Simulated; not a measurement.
# The cost of calculations on HfZr3Se8

The system is a crystal of composition HfZr3Se8. A run at the r²SCAN level (12 atoms, 6×6×6 k mesh) needed 2.8 min, on 4 threads of an Arm Neoverse V2. Every run below took under five minutes.

Cell: 12 atoms, space group P-3m1, edges of 7.584, 7.584 and 6.921 Å, angles of 90°, 90° and 120°, 28.73 Å³ per atom. Single points with forces and stress, computed with an electronic-structure code. Settings: no spin polarisation. Each run used 4 threads of an Arm Neoverse V2.
- PBE (plane waves to 420 eV with PAW; 3×3×4 mesh): 4.7 s; gap 0.40 eV, pressure 0.1 GPa, largest force 0.021 eV/Å
- r²SCAN (plane waves to 500 eV with PAW; 6×6×6 mesh; also bands on a path, DOS and populations): 2.8 min; gap 0.73 eV, pressure −0.7 GPa, largest force 0.172 eV/Å

No ratio is drawn from the two times, since the runs differ in settings.

The r²SCAN run was launched with `dft run input.yaml --threads 4 --pin off --max-ram 8192MiB --backend cpu --events-out ev --progress --plain --runs-dir out`.

Times are wall-clock times, each measured once on a shared host, where other jobs can slow it. The times of the program are those of a development build of December 2026. Gaps are read on the k mesh, which can miss the band edges. Results belong to these settings; their convergence is not shown here.
